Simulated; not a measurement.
# How long does r²SCAN take for GaSiNH3?

GaSiNH3 has 6 atoms, and is taken here as neutral and with spin multiplicity 2. A run at the r²SCAN-D4/def2-SVP level (79 basis functions) took 9.3 s, on 1 thread of an AMD EPYC (Zen 3). Every run below took under a minute.

Neighbour distances: Ga–N 1.94 Å, Si–N 1.62 Å, Si–H 1.46 to 1.47 Å. No bond of normal length joins GaSiNH2 and H, which come within 1.96 Å. Single points, run with an electronic-structure code. Settings: unrestricted. Hardware for each run: 1 thread of an AMD EPYC (Zen 3).
- r²SCAN-D4 (def2-SVP, 79 functions; no search from other starts): 9.3 s; energy −2270.36542 hartree
- HF (STO-3G, 35 functions): 23 s; energy −2241.92230 hartree

No ratio is drawn from the two times, since the runs differ in settings. ⟨S²⟩ of the unrestricted determinant reaches 2.37, against 0.75 for a pure spin state.

The r²SCAN-D4/def2-SVP run was launched with `dft run input.yaml --threads 1 --pin off --max-ram 2610MiB --events-out events.jsonl --progress --plain --runs-dir runs`.

Each time is the wall time of a single run on a host shared with other jobs, which makes it rough. The program was a development build of December 2026, and later builds may differ in speed. Unless noted, its times include a search for a lower state from other starts. The results hold for the settings shown, and need not be converged.
